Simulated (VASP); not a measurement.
# Timings for Ga3As3: revPBE and r²SCAN

The system is a slab of composition Ga3As3. A run at the r²SCAN level (6 atoms, 8×6×1 k mesh) needed 18 min in VASP, with 1 MPI rank on an AMD EPYC (Zen 5).

Starting cell: 6 atoms, edges of 4.062, 5.745 and 20.062 Å, angles of 90°. Relaxation of the atoms, computed with VASP 6.6.1. Settings: plane waves to 450 eV with PAW (As, Ga_d); an 8×5×1 k mesh; no spin polarisation. revPBE took 32 min with 1 MPI rank on an Intel Xeon (Emerald Rapids). Result: gap 0.39 eV.

Another structure of this composition: 6 atoms, edges of 4.007, 5.666 and 20.007 Å, angles of 90°. Single point with forces and stress, computed with VASP 6.6.1. Settings: plane waves to 440 eV with PAW (As, Ga_d); an 8×6×1 k mesh; no spin polarisation. r²SCAN took 18 min with 1 MPI rank on an AMD EPYC (Zen 5). Result: gap 0.52 eV, largest force 0.027 eV/Å.

The time of r²SCAN includes a first step with PBE, which took 4.9 min.

Each step of the r²SCAN run was launched with `mpirun -np 1 vasp_std > vasp.out`.

Times are wall-clock times, each measured once on a host shared with other jobs, which makes it rough. Gaps lie between the cell's highest filled and lowest empty level on the k mesh. Results belong to these settings; their convergence is not shown here.
